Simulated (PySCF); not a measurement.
# C2H5BO3: results and run times by method

C2H5BO3 (SMILES OB1OCCO1) has 11 atoms, and is taken here as neutral and with spin multiplicity 1. An NMR calculation at the B3LYP/pcSseg-2 level (286 basis functions) needed 31 s in PySCF, on 1 thread of an Arm Neoverse V1. Every run below took under a minute.

Neighbour distances include: C–O 1.41 Å, B–O 1.35 to 1.37 Å, C–C 1.55 Å, O–H 0.96 Å. NMR calculations, computed with PySCF 2.14.0 (with in-house routines). Settings: pcSseg-2 (286 functions); density fitting. Hardware for each run: 1 thread of an Arm Neoverse V1.

| Method | Mean C shielding (ppm) | Mean H shielding (ppm) | HOMO–LUMO gap (eV) | Wall time |
| --- | --- | --- | --- | --- |
| BLYP | 101.7 | 27.35 | 6.00 | 46 s |
| PBE | 107.0 | 27.16 | 6.09 | 48 s |
| B3LYP | 108.5 | 27.44 | 7.88 | 31 s |
| CAM-B3LYP | 112.8 | 27.38 | 10.58 | 45 s |
| PBE0 | 114.8 | 27.34 | 8.44 | 34 s |

With matching settings and hardware, B3LYP took about 0.64 times as long as PBE. A ratio under one can come from fewer iterations or a quieter host. No ratio to PBE is drawn for CAM-B3LYP or PBE0, because of possibly different loads on the hosts.

Each time is the wall time of a single run on a host shared with other jobs, which makes it rough. Results belong to these settings; their convergence is not shown here.
